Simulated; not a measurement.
How long does CCSDT(Q) take for HfSiH2?

HfSiH2 has 4 atoms, and is taken here as neutral and with spin multiplicity 1. A run at the CCSDT(Q)/def2-SVP level (60 basis functions) took 38 s, on 1 thread of an Arm Neoverse N1. Every run below took under ten minutes.

Neighbour distances: Hf–Si 2.46 Å, Si–H 1.50 Å. Single points, computed with an electronic-structure code. Settings: def2-SVP (60 functions); core potential. Each run used 1 thread of an Arm Neoverse N1.

Method               Energy (hartree)  Correlation energy (hartree)  Dipole (D)  Wall time  Notes
PBE                  −338.31298        –                             –           91 s       unrestricted
r²SCAN               −338.43044        –                             4.07        4.8 min    unrestricted; also forces
HF                   −337.31819        –                             –           26 s       unrestricted
B3LYP                −338.48337        –                             –           31 s       unrestricted
PBE0                 −338.29876        –                             –           2.3 s
ωB97M-V              −338.32689        –                             3.62        2.0 min    unrestricted; also forces
B2PLYP               −338.12807        –                             –           2.1 min    9 frozen orbitals; unrestricted
MP2                  −338.00007        −0.13688                      –           41 s       9 frozen orbitals; unrestricted; scalar-relativistic
RPA@PBE              −337.62831        −0.34957                      –           1.8 min    9 frozen orbitals; unrestricted
FIC-NEVPT4(SD)(8,8)  −337.51071        –                             –           30 s       frozen core
SC-NEVPT2(8,8)       −337.47600        –                             –           28 s       frozen core
CCSD                 −337.62505        −0.32556                      –           5.5 s      5 frozen orbitals
CCSD(T)              −337.52059        −0.22110                      –           7.0 s      9 frozen orbitals; also forces
CCSDT(Q)             −337.52376        −0.22428                      –           38 s       9 frozen orbitals

On like hardware and at like settings, SC-NEVPT2(8,8) took about 12 times as long as PBE0, CCSD about 2.4 times and CCSDT(Q) about 16 times. No ratio to PBE0 is drawn for some of the others, since the runs differ in settings. ⟨S²⟩ of the unrestricted determinant reaches 1.43, against 0.00 for a pure spin state. CCSDT(Q) lies 3.17 millihartree below CCSD(T).

The CCSDT(Q) run was launched with:
    dft run in.yaml --threads 1 --pin off --events-out ev --progress --plain --max-ram 2393MiB

Times are wall-clock times, each measured once on a host shared with other jobs, which makes it rough. The program was a development build of December 2026, and later builds may differ in speed. Unless noted, its times include a search for a lower state from other starts. The results hold for the settings shown, and need not be converged.
